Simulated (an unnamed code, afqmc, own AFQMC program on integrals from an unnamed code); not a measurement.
Timings for WSOF: PBE and more

WSOF has 4 atoms, and is taken here as neutral and with spin multiplicity 2.

Neighbour distances: W–S 2.13 Å, W–F 1.88 Å, W–O 1.69 Å. Single points, computed with the unnamed code. Settings: unrestricted; core potential.

Method   Basis                       Energy (hartree)  Correlation energy (hartree)  Wall time  Hardware                                           Notes
PBE      def2-SVP (78 functions)     −639.92297        –                             3.2 s      1 thread, AMD EPYC 7R13 (Zen 3)
r²SCAN   def2-SVP (78 functions)     −640.14505        –                             6.5 s      1 thread, AMD EPYC 7R13 (Zen 3)
B3LYP    def2-SVP (78 functions)     −640.23848        –                             4.2 s      1 thread, AMD EPYC 7R13 (Zen 3)
PBE0     def2-SVP (78 functions)     −639.87346        –                             4.6 s      1 thread, AMD EPYC 7R13 (Zen 3)
ωB97M-V  def2-SVP (78 functions)     −640.03339        –                             18 s       1 thread, AMD EPYC 7R13 (Zen 3)
B2PLYP   def2-SVP (78 functions)     −639.73355        –                             13 s       1 thread, AMD EPYC 7R13 (Zen 3)                    11 frozen orbitals
CCSD(T)  def2-TZVPP (160 functions)  −639.33758        −0.90723                      21 s       1 × NVIDIA H100 + 1 thread, AMD EPYC 7R13 (Zen 3)  11 frozen orbitals

No ratio to PBE/def2-SVP is drawn for the higher levels, because of different hardware or settings or searches for a lower state. ⟨S²⟩ of the unrestricted determinant reaches 1.26, against 0.75 for a pure spin state. The T1 diagnostic reaches 0.053, so coupled cluster is less dependable here than usual.

The geometry is the same as above. Single point, run with afqmc (an in-house AFQMC program). Settings: def2-SVP (78 functions); unrestricted; 25 correlated electrons; integrals made beforehand; AFQMC/CISD (phaseless, with the CISD trial state; statistical error 0.45 millihartree) on one NVIDIA H100 GPU and 2 threads of an AMD EPYC 7R13 (Zen 3). Result: energy −638.75596 hartree.

Neighbour distances at the start: W–S 2.18 Å, W–F 1.84 Å, W–O 1.68 Å. Geometry optimisation, computed with the unnamed code. Settings: def2-SVP (78 functions); unrestricted; core potential. PBE0 took 17 s on one NVIDIA H100 GPU and 1 thread of an AMD EPYC 7R13 (Zen 3). Result: energy −639.87346 hartree, dipole 1.45 D.

The AFQMC/CISD/def2-SVP run was launched with:
    afqmc ham --method phaseless --trial cisd --walkers 4000 --populations 20 --least-time 60 --time-step 0.005 --steps-per-block 50 --equilibration-blocks 40 --max-blocks 4000 --target-error 0.0003 --factor-cut 1e-05 --start spin_pure --seed 3259 --release-times 0.24,0.48,0.8,1.2 --release-step 0.04 --release-every 5 --taylor-order 6

Each time is the wall time of a single run on a host shared with other jobs, which makes it rough. Other jobs may have used the GPU too. The times of the unnamed code are those of a development build of December 2026. Unless noted, its times include a search for a lower state from other starts. The results hold for the settings shown, and need not be converged.
